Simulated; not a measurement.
# What PBE and r²SCAN cost for Hf3O8

The system is a slab of composition Hf3O8. A relaxation of the atoms at the r²SCAN level (11 atoms, 9×9×1 k mesh) needed 15 min, on 1 thread of an Intel Xeon at 2.5 GHz (Skylake/Cascade Lake).

Starting cell: 11 atoms, edges of 6.216, 6.216 and 19.331 Å, angles of 90°, 90° and 120°. Relaxation of the atoms, run with an electronic-structure code. Further output: populations. Settings: plane waves to 420 eV with PAW; a 6×6×1 k mesh; spin-polarised. PBE-D3(BJ) took 3.0 min on 2 threads of an Intel Xeon Platinum 8259CL (Cascade Lake). Result: gap 0.38 eV, net moment 4.00 μB.

Another structure of this composition, at the start: 11 atoms, edges of 3.577, 3.577 and 25.221 Å, angles of 90°, 90° and 120°. Relaxation of the atoms, computed with an electronic-structure code. Further output: fields on a grid. Settings: plane waves to 500 eV with PAW; a 9×9×1 k mesh; no spin polarisation. r²SCAN took 15 min on 1 thread of an Intel Xeon at 2.5 GHz (Skylake/Cascade Lake). Result: no gap.

The r²SCAN run was launched with `dft run input.yaml --threads 1 --pin off --max-ram 2560MiB --backend cpu --events-out ev --progress --plain --runs-dir out`.

Times are wall-clock times, each measured once on a host shared with other jobs, which makes it rough. The times of the program are those of a development build of December 2026. With spin, its times can include a search for a lower state. Gaps lie between the cell's highest filled and lowest empty level on the k mesh. Results belong to these settings; their convergence is not shown here.
